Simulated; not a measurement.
# AlGeH5O: results and run times by method

AlGeH5O has 8 atoms, and is taken here as neutral and with spin multiplicity 1. A run at the r²SCAN-D4/def2-SVP level (89 basis functions) finished in 1.9 s, on 2 threads of an Arm Neoverse V1. Every run below took under ten seconds.

Neighbour distances: Al–Ge 2.75 Å, Ge–O 1.63 Å, Al–O 1.81 Å, Al–H 1.55 to 1.70 Å. No bond of normal length joins AlGeH3O, H and H, which come within 0.87 Å. Single points, run with an electronic-structure code. Each run used 2 threads of an Arm Neoverse V1.

| Method | Basis | Energy (hartree) | Wall time | Notes |
| --- | --- | --- | --- | --- |
| r²SCAN-D4 | def2-SVP (89 functions) | −2397.15599 | 1.9 s | no search from other starts |
| HF | STO-3G (37 functions) | −2367.40839 | 0.18 s |  |

No cost ratio is given, since the runs differ in settings.

The r²SCAN-D4/def2-SVP run was launched with `dft run input.yaml --threads 2 --pin off --max-ram 4350MiB --events-out events.jsonl --progress --plain --runs-dir runs`.

Times are wall-clock times, each measured once on a host shared with other jobs, which makes it rough. The program was a development build of December 2026, and later builds may differ in speed. Unless noted, its times include a search for a lower state from other starts. Results belong to these settings; their convergence is not shown here.
